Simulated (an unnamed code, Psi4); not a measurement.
How long does full CI take for SnH3?

SnH3 has 4 atoms, and is taken here as neutral and with spin multiplicity 4, which need not be its ground state. A run at the full CI/def2-SVP level (41 basis functions) finished in 40 s in the unnamed code, on one NVIDIA H100 GPU and 2 threads of an AMD EPYC 7R13 (Zen 3).

Neighbour distances: Sn–H 1.71 Å. Single points, computed with the unnamed code. Settings: core potential.

Method    Basis                      Energy (hartree)  Correlation energy (hartree)  Wall time  Hardware                                            Notes
PBE       def2-SVP (41 functions)    −215.76007        –                             5.5 s      1 thread, AMD EPYC 7R13 (Zen 3)                     unrestricted
B97M-V    def2-SVP (41 functions)    −215.75448        –                             20 s       1 thread, AMD EPYC 7R13 (Zen 3)                     unrestricted
r²SCAN    def2-SVP (41 functions)    −215.84893        –                             12 s       1 thread, AMD EPYC 7R13 (Zen 3)                     unrestricted
HF        def2-SVP (41 functions)    −214.77652        –                             1.6 s      1 thread, AMD EPYC 7R13 (Zen 3)                     unrestricted
B3LYP     def2-SVP (41 functions)    −215.84260        –                             4.5 s      1 thread, AMD EPYC 7R13 (Zen 3)                     unrestricted
PBE0      def2-SVP (41 functions)    −215.76919        –                             3.0 s      1 thread, AMD EPYC 7R13 (Zen 3)                     unrestricted
ωB97M-V   def2-SVP (41 functions)    −215.68941        –                             11 s       1 thread, AMD EPYC 7R13 (Zen 3)                     unrestricted
B2PLYP    def2-SVP (41 functions)    −215.46608        –                             3.2 s      1 thread, AMD EPYC 7R13 (Zen 3)                     9 frozen orbitals; unrestricted
RPA@PBE   def2-SVP (41 functions)    −214.94063        −0.18915                      6.5 s      1 thread, AMD EPYC 7R13 (Zen 3)                     9 frozen orbitals; unrestricted
CCSD(T)   def2-SVP (41 functions)    −214.87353        −0.09701                      6.5 s      1 thread, AMD EPYC 7R13 (Zen 3)                     9 frozen orbitals; unrestricted
CCSD(T)   def2-TZVPP (92 functions)  −214.91019        −0.11876                      48 s       1 thread, AMD EPYC 7R13 (Zen 3)                     9 frozen orbitals; unrestricted
CCSDT(Q)  def2-SVP (41 functions)    −214.87595        −0.09943                      13 s       1 thread, AMD EPYC 7R13 (Zen 3)                     9 frozen orbitals; unrestricted
CCSDTQ    def2-SVP (41 functions)    −214.87613        −0.09961                      33 s       1 × NVIDIA H100 + 2 threads, AMD EPYC 7R13 (Zen 3)  9 frozen orbitals; unrestricted
full CI   def2-SVP (41 functions)    −214.87542        –                             40 s       1 × NVIDIA H100 + 2 threads, AMD EPYC 7R13 (Zen 3)  9 frozen orbitals; restricted open-shell

No ratio to PBE/def2-SVP is drawn for the higher levels, because of different hardware or settings or searches for a lower state. CCSDTQ/def2-SVP lies 2.60 millihartree below CCSD(T)/def2-SVP. The T1 diagnostic reaches 0.072, so coupled cluster is less dependable here than usual.

Neighbour distances: Sn–H 1.71 Å. Single points, computed with the unnamed code. Settings: STO-3G (30 functions); unrestricted. Each one ran with 1 thread of an Arm Neoverse V1.

Method  Energy (hartree)  Correlation energy (hartree)  Wall time  Notes
PBE     −5966.05665       –                             9.6 s
MP2     −5964.64115       −0.02364                      0.91 s     18 frozen orbitals

No ratio is drawn from the two times, because of searches for a lower state.

The geometry is the same as just above. Single points, computed with Psi4 1.11. Settings: def2-TZVP (68 functions); unrestricted; core potential. Each run used 1 thread of an Intel Xeon 6975P-C (Granite Rapids).

Method  Energy (hartree)  Dipole (D)  Notes
BLYP    −215.72616        1.25        also forces
r²SCAN  −215.86522        1.31
BHLYP   −215.70011        1.42        also forces

The full CI/def2-SVP run was launched with:
    dft run in.yaml --threads 2 --pin off --events-out ev --progress --plain --max-ram 23808MiB --backend cuda --devices 0, --max-vram 18GiB

Times are wall-clock times, each measured once on a host shared with other jobs, which makes it rough. Other jobs may have used the GPU too. The unnamed code was a development build of December 2026, and later builds may differ in speed. Unless noted, its times include a search for a lower state from other starts. The results hold for the settings shown, and need not be converged.
